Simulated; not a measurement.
# Timings for SiH2SOF: PBE, CCSD(T) and more

SiH2SOF has 6 atoms, and is taken here with a charge of +1 and with spin multiplicity 1. A run at the CCSD(T)/aug-cc-pVDZ level (118 basis functions) finished in 2.1 min, on 1 thread of an Arm Neoverse V1. Every run below took under five minutes.

Neighbour distances include: Si–S 2.12 Å, Si–F 1.59 Å, Si–O 1.63 Å, Si–H 1.47 Å. Single points, run with an electronic-structure code. Each run used 1 thread of an Arm Neoverse V1.
- PBE (aug-cc-pVDZ, 118 functions): 29 s; energy −863.15609 hartree
- SVWN5 (aug-cc-pVDZ, 118 functions): 21 s; energy −859.94670 hartree
- HF (aug-cc-pVDZ, 118 functions): 14 s; energy −861.65167 hartree, HOMO–LUMO gap 8.88 eV
- B3LYP (6-31G*, 72 functions): 15 s; energy −863.61320 hartree, HOMO–LUMO gap 0.99 eV
- MP2 (aug-cc-pVDZ, 118 functions; 12 frozen orbitals): 30 s; energy −862.25396 hartree, correlation energy −0.60229 hartree
- CCSD(T) (aug-cc-pVDZ, 118 functions; 12 frozen orbitals): 2.1 min; energy −862.31715 hartree, correlation energy −0.66548 hartree

No ratio to PBE/aug-cc-pVDZ is drawn for B3LYP/6-31G*, MP2/aug-cc-pVDZ or CCSD(T)/aug-cc-pVDZ, because of different settings or searches for a lower state. MP2/aug-cc-pVDZ gives 91 % of the correlation energy of CCSD(T)/aug-cc-pVDZ.

The CCSD(T)/aug-cc-pVDZ run was launched with `dft run in.yaml --threads 1 --pin off --max-ram 2610MiB --events-out events.jsonl --progress --plain --runs-dir runs`.

Times are wall-clock times, each measured once on a host shared with other jobs, which makes it rough. The times of the program are those of a development build of December 2026. Unless noted, its times include a search for a lower state from other starts. The results hold for the settings shown, and need not be converged.
